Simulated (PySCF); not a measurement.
# What KT3 and PBE0 cost for C4H2NO3

C4H2NO3 (SMILES O=C([O-])c1ncco1) has 10 atoms, and is taken here with a charge of −1 and with spin multiplicity 1. An NMR calculation at the PBE0/aug-cc-pVDZ level (202 basis functions) finished in 46 s in PySCF, on 1 thread of an Intel Xeon at 2.7 GHz. Every run below took under a minute.

Neighbour distances: C–O 1.23 to 1.35 Å, C–N 1.30 to 1.36 Å, C–C 1.36 to 1.57 Å, C–H 1.07 Å. NMR calculations, run with PySCF 2.14.0 (with in-house routines). Settings: density fitting.
- KT3 (pcseg-1, 122 functions): 13 s on 1 thread of an Arm Neoverse V2; mean C shielding 55.5 ppm, mean H shielding 25.05 ppm, HOMO–LUMO gap 2.96 eV
- PBE0 (aug-cc-pVDZ, 202 functions): 46 s on 1 thread of an Intel Xeon at 2.7 GHz; mean C shielding 52.5 ppm, mean H shielding 24.42 ppm, HOMO–LUMO gap 4.45 eV
- ωB97X (6-31G*, 116 functions; continuum solvent, acetone; also field gradients): 11 s on 1 thread of an Arm Neoverse V2; mean C shielding 57.3 ppm, mean H shielding 25.11 ppm, HOMO–LUMO gap 11.09 eV

No ratio to KT3/pcseg-1 is drawn for PBE0/aug-cc-pVDZ or ωB97X/6-31G*, since the runs differ in hardware or settings.

Times are wall-clock times, each measured once on a shared host, where other jobs can slow it. The results hold for the settings shown, and need not be converged.
